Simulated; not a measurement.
# Timings for GeSe: PBE, G₀W₀@PBE and more

The system is a crystal of composition GeSe. A run at the G₀W₀@PBE level (4 atoms, 6×6×2 k mesh) finished in 21 min, on 2 threads of an Arm Neoverse V1.

Cell: 4 atoms, space group P6_3mc, edges of 4.759, 4.759 and 5.831 Å, angles of 90°, 90° and 120°, 28.59 Å³ per atom. Single points, computed with an electronic-structure code. Settings: no spin polarisation. Each one ran with 2 threads of an Arm Neoverse V1.

| Method | Basis | k mesh | Gap (eV) | Pressure (GPa) | Largest force (eV/Å) | Wall time | Notes |
| --- | --- | --- | --- | --- | --- | --- | --- |
| LDA | PAW, 420 eV | 6×6×4 | 0.90 | −2.5 | 0.059 | 6.6 s | also forces, stress, bands on a path and fields on a grid |
| PBE | PAW, 420 eV | 6×6×4 | 0.93 | 1.1 | 0.157 | 13 s | also forces, stress and bands on a path |
| r²SCAN | PAW, 500 eV | 6×6×4 | 0.95 | 0.0 | 0.001 | 14 s | also forces, stress and bands on a path |
| HSE06 | PAW, 420 eV | 6×6×4 | 1.27 | 0.1 | 0.039 | 6.0 min | also forces, stress, bands on a path and fields on a grid |
| PBE0 | PAW, 420 eV | 6×6×4 | 1.89 | 0.2 | 0.016 | 5.9 min | also forces, stress and bands on a path |
| G₀W₀@PBE | PAW, 420 eV | 6×6×2 | 1.10 | – | – | 21 min | 430 empty bands; screening to 140 eV; contour deformation |

On like hardware and at like settings, HSE06 took about 54 times as long as LDA. No ratio to LDA is drawn for r²SCAN, PBE0 or G₀W₀@PBE, since the runs differ in settings. The gap is 0.34 eV wider with HSE06 than with PBE. The 1.10 eV of G₀W₀@PBE is a quasiparticle gap; its starting point has 0.92 eV.

Starting cell: 4 atoms, space group P6_3mc, edges of 4.786, 4.786 and 5.880 Å, angles of 90°, 90° and 120°, 29.16 Å³ per atom. Relaxations of cell and atoms, computed with an electronic-structure code. Further output: fields on a grid. Settings: a 6×6×4 k mesh; no spin polarisation. Hardware for each run: 2 threads of an Arm Neoverse V1.

| Method | Basis | Relaxed volume (Å³/atom) | Gap (eV) | Wall time |
| --- | --- | --- | --- | --- |
| PBEsol | PAW, 420 eV | 27.29 | 0.59 | 31 s |
| r²SCAN | PAW, 500 eV | 28.59 | 0.95 | 58 s |

No ratio is drawn from the two times, since the runs differ in settings.

The G₀W₀@PBE run was launched with `dft run input.yaml --threads 2 --pin off --max-ram 3686MiB --backend cpu --events-out ev --progress --plain --runs-dir out`.

Times are wall-clock times, each measured once on a shared host, where other jobs can slow it. The program was a development build of December 2026, and later builds may differ in speed. Gaps are read on the k mesh, which can miss the band edges. The results hold for the settings shown, and need not be converged.
